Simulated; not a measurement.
The cost of calculations on ZrHOICl2

ZrHOICl2 has 6 atoms, and is taken here as neutral and with spin multiplicity 1. A geometry optimisation at the PBE0/def2-SVP level (112 basis functions) finished in 25 s, on one NVIDIA H100 GPU and 2 threads of an AMD EPYC 7R13 (Zen 3). Every run below took under a minute.

Neighbour distances at the start include: Zr–I 2.32 Å, Zr–Cl 1.86 to 2.93 Å, Zr–O 2.11 Å, Zr–H 2.35 Å. Geometry optimisations, run with an electronic-structure code. Settings: def2-SVP (112 functions); core potential.

Method  Energy (hartree)  Dipole (D)  Wall time  Hardware
PBE-D4  −1340.49114       2.99        36 s       4 threads, Arm Neoverse N1
PBE0    −1340.55532       3.05        25 s       1 × NVIDIA H100 + 2 threads, AMD EPYC 7R13 (Zen 3)

No cost ratio is given, since the runs differ in hardware and settings.

The PBE0 run was launched with:
    dft run in.yaml --threads 2 --pin off --events-out ev --progress --plain --max-ram 49920MiB --backend cuda --devices 0, --max-vram 37GiB

Each time is the wall time of a single run on a shared host, where other jobs can slow it. Other jobs may have used the GPU too. The program was a development build of December 2026, and later builds may differ in speed. Unless noted, its times include a search for a lower state from other starts. Results belong to these settings; their convergence is not shown here.
